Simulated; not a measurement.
What HF and r²SCAN cost for C2H7AlFIn

C2H7AlFIn has 12 atoms, and is taken here as neutral and with spin multiplicity 1. A run at the r²SCAN-D4/def2-SVP level (121 basis functions) took 4.8 s, on 2 threads of an Intel Xeon at 2.5 GHz (Skylake/Cascade Lake).

Neighbour distances include: In–Al 3.15 Å, In–F 2.39 Å, Al–F 1.77 Å, Al–C 2.03 Å. Single points, computed with an electronic-structure code. Hardware for each run: 2 threads of an Intel Xeon at 2.5 GHz (Skylake/Cascade Lake).

Method     Basis                     Energy (hartree)  Wall time  Notes
r²SCAN-D4  def2-SVP (121 functions)  −612.65503        4.8 s      no search from other starts; core potential
HF         STO-3G (58 functions)     −6098.83735       1.9 s

No ratio is drawn from the two times, since the runs differ in settings.

The r²SCAN-D4/def2-SVP run was launched with:
    dft run input.yaml --threads 2 --pin off --max-ram 4350MiB --events-out events.jsonl --progress --plain --runs-dir runs

Times are wall-clock times, each measured once on a shared host, where other jobs can slow it. The program was a development build of December 2026, and later builds may differ in speed. Unless noted, its times include a search for a lower state from other starts. Results belong to these settings; their convergence is not shown here.
